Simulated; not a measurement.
# Timings for CH8GeSSi: PBE, CCSD(T) and more

CH8GeSSi (SMILES [CH3][GeH]([SiH3])[SH]) has 12 atoms, and is taken here as neutral and with spin multiplicity 1. A run at the CCSD(T)/def2-TZVPP level (275 basis functions) needed 3.3 min, on 4 threads of an AMD EPYC 7R43 (Zen 3). Every run below took under five minutes.

Neighbour distances include: Ge–S 2.24 Å, Ge–Si 2.38 Å, Ge–C 1.95 Å, Ge–H 1.54 Å. Single points, computed with an electronic-structure code. Hardware for each run: 4 threads of an AMD EPYC 7R43 (Zen 3).

| Method | Basis | Energy (hartree) | Correlation energy (hartree) | HOMO–LUMO gap (eV) | Dipole (D) | Wall time | Notes |
| --- | --- | --- | --- | --- | --- | --- | --- |
| PBE-D4 | def2-TZVPP (275 functions) | −2806.97921 | – | 4.72 | 1.32 | 2.5 s | also forces |
| r²SCAN-D4 | def2-TZVPP (275 functions) | −2807.58871 | – | 5.23 | 1.40 | 4.6 s | also forces |
| PBE0-D4 | def2-TZVPP (275 functions) | −2807.10871 | – | 6.74 | – | 3.9 s |  |
| ωB97M-V | def2-TZVPP (275 functions) | −2807.47282 | – | 10.61 | 1.43 | 13 s | also forces |
| ωB97X-V | def2-TZVPP (275 functions) | −2807.37024 | – | 11.04 | – | 9.0 s |  |
| B2PLYP | def2-TZVPP (275 functions) | −2807.01288 | – | – | – | 6.5 s | 20 frozen orbitals |
| MP2 | def2-QZVPP (526 functions) | −2805.54142 | −1.04836 | – | – | 28 s | 20 frozen orbitals |
| CCSD(T) | def2-TZVPP (275 functions) | −2805.26818 | −0.83898 | – | – | 3.3 min | 20 frozen orbitals |

At the same numerical settings on the same kind of machine, r²SCAN-D4/def2-TZVPP took about 1.8 times as long as PBE-D4/def2-TZVPP, and ωB97M-V/def2-TZVPP about 5.2 times. No ratio to PBE-D4/def2-TZVPP is drawn for the other higher levels, since the runs differ in settings.

The CCSD(T)/def2-TZVPP run was launched with `dft run in.yaml --threads 4 --pin off --events-out ev --progress --plain --max-ram 10444MiB`.

Times are wall-clock times, each measured once on a shared host, where other jobs can slow it. The times of the program are those of a development build of December 2026. Unless noted, its times include a search for a lower state from other starts. The results hold for the settings shown, and need not be converged.
